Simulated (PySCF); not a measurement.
# How long does ωB97X take for PrN2H4?

PrN2H4 has 7 atoms, and is taken here with a charge of +1 and with spin multiplicity 1. A run at the ωB97X level (81 basis functions) finished in 4.6 s in PySCF, on 2 threads of an Arm Neoverse V1, building on an earlier run. Every run below took under ten seconds.

Neighbour distances: Pr–N 2.15 Å, Pr–H 2.86 to 2.92 Å, N–H 1.02 Å. Single points with forces, computed with PySCF 2.14.0. Settings: Pr lcecp-1-SVP with ECP48, N def2-SVP, H def2-SVP (81 functions); density fitting; 2 f electrons in the core, outside the multiplicity; started from an earlier run. Hardware for each run: 2 threads of an Arm Neoverse V1.

| Method | Energy (hartree) | HOMO–LUMO gap (eV) | Wall time |
| --- | --- | --- | --- |
| HF | −143.43613 | 10.22 | 1.7 s |
| ωB97X | −144.49908 | 9.46 | 4.6 s |

No ratio is drawn from the two times, because of a start from an earlier run.

The ωB97X run was launched with `OMP_NUM_THREADS=2 python run.py`.

Times are wall-clock times, each measured once on a shared host, where other jobs can slow it. The results hold for the settings shown, and need not be converged.
